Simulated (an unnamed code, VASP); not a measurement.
# The cost of calculations on NaC3N3H3O3Cl

The system is a periodic cell of composition NaC3N3H3O3Cl. A run at the r²SCAN level (28 atoms, 3×3×3 k mesh) needed 44 s in the unnamed code, on 1 thread of an Arm Neoverse V2.

Starting cell: 28 atoms, space group P6_3/mmc, edges of 7.681, 7.681 and 6.366 Å, angles of 90°, 90° and 120°, 11.62 Å³ per atom. Relaxation of the atoms, run with VASP 6.6.1. Settings: plane waves to 520 eV with PAW (C, Cl, H, N, Na_pv, O); a 3×3×3 k mesh; no spin polarisation; PBE. Result: gap 4.12 eV.

Cell: 28 atoms, space group P6_3/mmc, edges of 7.681, 7.681 and 6.366 Å, angles of 90°, 90° and 120°, 11.62 Å³ per atom. Single point with forces, stress, populations and field gradients, run with the unnamed code. Settings: plane waves to 500 eV with PAW; a 3×3×3 k mesh; no spin polarisation. r²SCAN took 44 s on 1 thread of an Arm Neoverse V2. Result: gap 4.74 eV, pressure −2.0 GPa, largest force 0.610 eV/Å.

The forces show that the atoms are well away from equilibrium.

The r²SCAN run was launched with `dft run input.yaml --threads 1 --pin off --max-ram 2560MiB --backend cpu --events-out ev --progress --plain --runs-dir out`.

Each time is the wall time of a single run on a shared host, where other jobs can slow it. The unnamed code was a development build of December 2026, and later builds may differ in speed. Gaps are read on the k mesh, which can miss the band edges. Results belong to these settings; their convergence is not shown here.
